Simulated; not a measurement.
# Ta4NiO11: results and run times by method

The system is a crystal of composition Ta4NiO11. A run at the r²SCAN level (16 atoms, 6×6×6 k mesh) needed 12 min, on 3 threads of an Intel Xeon 6975P-C (Granite Rapids).

Cell: 16 atoms, space group P-6, edges of 6.171, 6.171 and 6.218 Å, angles of 90°, 90° and 120°, 12.82 Å³ per atom. Single points with forces, stress and populations, run with an electronic-structure code. Settings: spin-polarised.

| Method | Basis | k mesh | Gap (eV) | Pressure (GPa) | Largest force (eV/Å) | Net moment (μB) | Wall time | Hardware |
| --- | --- | --- | --- | --- | --- | --- | --- | --- |
| PBE | PAW, 420 eV | 3×3×4 | 0.23 | 0.0 | 0.004 | 2.00 | 8.7 s | 5 threads, Intel Xeon 6975P-C (Granite Rapids) |
| r²SCAN | PAW, 500 eV | 6×6×6 | 0.98 | −5.2 | 0.330 | 2.00 | 12 min | 3 threads, Intel Xeon 6975P-C (Granite Rapids) |

No ratio is drawn from the two times, since the runs differ in hardware and settings.

The r²SCAN run was launched with `dft run input.yaml --threads 3 --pin off --max-ram 10752MiB --backend cpu --events-out ev --progress --plain --runs-dir out`.

Each time is the wall time of a single run on a shared host, where other jobs can slow it. The times of the program are those of a development build of December 2026. With spin, its times can include a search for a lower state. Gaps are read on the k mesh, which can miss the band edges. Some runs may not have reached the lowest state. The results hold for the settings shown, and need not be converged.
